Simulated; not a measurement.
# C5H7BO at 2 levels of theory: results, times and hardware

C5H7BO (SMILES COB1C=CC=C1) has 14 atoms, and is taken here as neutral and with spin multiplicity 3, which need not be its ground state. A run at the CCSD(T)/def2-SVP level (133 basis functions) finished in 70 s, on 2 threads of an Intel Xeon 6975P-C (Granite Rapids).

Neighbour distances include: C–O 1.41 Å, B–O 1.36 Å, C–C 1.39 to 1.45 Å, B–C 1.55 to 1.56 Å. Single points, run with an electronic-structure code. Settings: unrestricted. Hardware for each run: 2 threads of an Intel Xeon 6975P-C (Granite Rapids).

| Method | Basis | Energy (hartree) | Correlation energy (hartree) | Wall time | Notes |
| --- | --- | --- | --- | --- | --- |
| MP2 | def2-TZVPP (315 functions) | −294.13715 | −1.09057 | 24 s | 7 frozen orbitals |
| CCSD(T) | def2-SVP (133 functions) | −293.70218 | −0.98342 | 70 s | 7 frozen orbitals |

No cost ratio is given, since the runs differ in settings.

The CCSD(T)/def2-SVP run was launched with `dft run input.yaml --threads 2 --pin off --max-ram 5220MiB --events-out events.jsonl --progress --plain --runs-dir runs`.

Times are wall-clock times, each measured once on a host shared with other jobs, which makes it rough. The program was a development build of December 2026, and later builds may differ in speed. Unless noted, its times include a search for a lower state from other starts. Results belong to these settings; their convergence is not shown here.
